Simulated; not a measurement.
# ZrNH3F4 at 2 levels of theory: results, times and hardware

ZrNH3F4 has 9 atoms, and is taken here as neutral and with spin multiplicity 1. A geometry optimisation at the PBE0-D4/def2-SVP level (116 basis functions) finished in 30 s, on 2 threads of an Intel Xeon Platinum 8559C (Emerald Rapids). Every run below took under a minute.

Neighbour distances at the start: Zr–F 1.89 to 1.90 Å, Zr–N 2.16 Å, F–H 0.93 Å, N–H 1.02 Å. No bond of normal length joins ZrNH2F3 and HF, which come within 2.25 Å. Geometry optimisation, computed with an electronic-structure code. Settings: def2-SVP (116 functions); core potential. PBE0-D4 took 30 s on 2 threads of an Intel Xeon Platinum 8559C (Emerald Rapids). Result: energy −502.55375 hartree, dipole 5.70 D.

Neighbour distances at the start: Zr–F 1.91 Å, Zr–N 2.16 Å, F–H 0.94 Å, N–H 1.03 Å. No bond of normal length joins ZrNH2F3 and HF, which come within 2.25 Å. Geometry optimisation, computed with an electronic-structure code. Settings: def2-SVP (116 functions); core potential. PBE-D4 took 33 s on 4 threads of an Arm Neoverse V1. Result: energy −502.58617 hartree, dipole 5.63 D.

The PBE0-D4 run was launched with `dft run input.yaml --threads 2 --pin off --max-ram 3072MiB --backend cpu --events-out ev --progress --plain --runs-dir out`.

Times are wall-clock times, each measured once on a host shared with other jobs, which makes it rough. The times of the program are those of a development build of December 2026. Unless noted, its times include a search for a lower state from other starts. The results hold for the settings shown, and need not be converged.
